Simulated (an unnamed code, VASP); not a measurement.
# What r²SCAN cost for RbH3O2

The system is a crystal of composition RbH3O2. A relaxation of cell and atoms at the r²SCAN+rVV10 level (6 atoms, 6×6×6 k mesh) needed 12 min in VASP, with 1 MPI rank on an Intel Xeon 6975P-C (Granite Rapids).

Starting cell: 6 atoms, space group P-3m1, edges of 4.051, 4.051 and 4.336 Å, angles of 90°, 90° and 120°, 10.27 Å³ per atom. Relaxation of cell and atoms, run with VASP 6.6.1. Settings: plane waves to 600 eV with PAW (H, O, Rb_sv); a 6×6×6 k mesh; no spin polarisation. r²SCAN+rVV10 took 12 min with 1 MPI rank on an Intel Xeon 6975P-C (Granite Rapids). Result: relaxed volume 9.97 Å³/atom, gap 5.02 eV.

The time of r²SCAN+rVV10 includes a first step with PBE, which took 12 s.

Starting cell: 6 atoms, space group P-3m1, edges of 4.177, 4.177 and 4.511 Å, angles of 90°, 90° and 120°, 11.36 Å³ per atom. Relaxation of cell and atoms, computed with the unnamed code. Further output: fields on a grid. Settings: plane waves to 420 eV with PAW; a 6×6×6 k mesh; no spin polarisation; PBEsol. Result: relaxed volume 10.27 Å³/atom, gap 4.26 eV.

Each step of the r²SCAN+rVV10 run was launched with `mpirun -np 1 vasp_std > vasp.out`.

Times are wall-clock times, each measured once on a host shared with other jobs, which makes it rough. Gaps are read on the k mesh, which can miss the band edges. The results hold for the settings shown, and need not be converged.
